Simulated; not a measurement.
# How long does B3LYP take for C4H6F4?

C4H6F4 (SMILES CC(F)(F)CC(F)F) has 14 atoms, and is taken here as neutral and with spin multiplicity 3, which need not be its ground state. A run at the B3LYP-D4/def2-SVPD level (220 basis functions) took 91 s, on 2 threads of an AMD EPYC 7R13 (Zen 3). Every run below took under five minutes.

Neighbour distances: C–F 1.36 to 1.37 Å, C–C 1.50 to 1.52 Å, C–H 1.09 Å. Single points, computed with an electronic-structure code.

| Method | Basis | Energy (hartree) | Dipole (D) | Wall time | Hardware | Notes |
| --- | --- | --- | --- | --- | --- | --- |
| B97M-V | def2-TZVPP (332 functions) | −555.19180 | 1.05 | 56 s | 1 × NVIDIA H100 + 2 threads, AMD EPYC 7R13 (Zen 3) | restricted open-shell; also forces |
| B3LYP-D4 | def2-SVPD (220 functions) | −554.72180 | – | 91 s | 2 threads, AMD EPYC 7R13 (Zen 3) | unrestricted |

No ratio is drawn from the two times, since the runs differ in hardware and settings.

The B3LYP-D4/def2-SVPD run was launched with `dft run in.yaml --threads 2 --pin off --events-out ev --progress --plain --max-ram 32768MiB --backend cpu`.

Times are wall-clock times, each measured once on a shared host, where other jobs can slow it. Other jobs may have used the GPU too. The times of the program are those of a development build of December 2026. Unless noted, its times include a search for a lower state from other starts. Results belong to these settings; their convergence is not shown here.
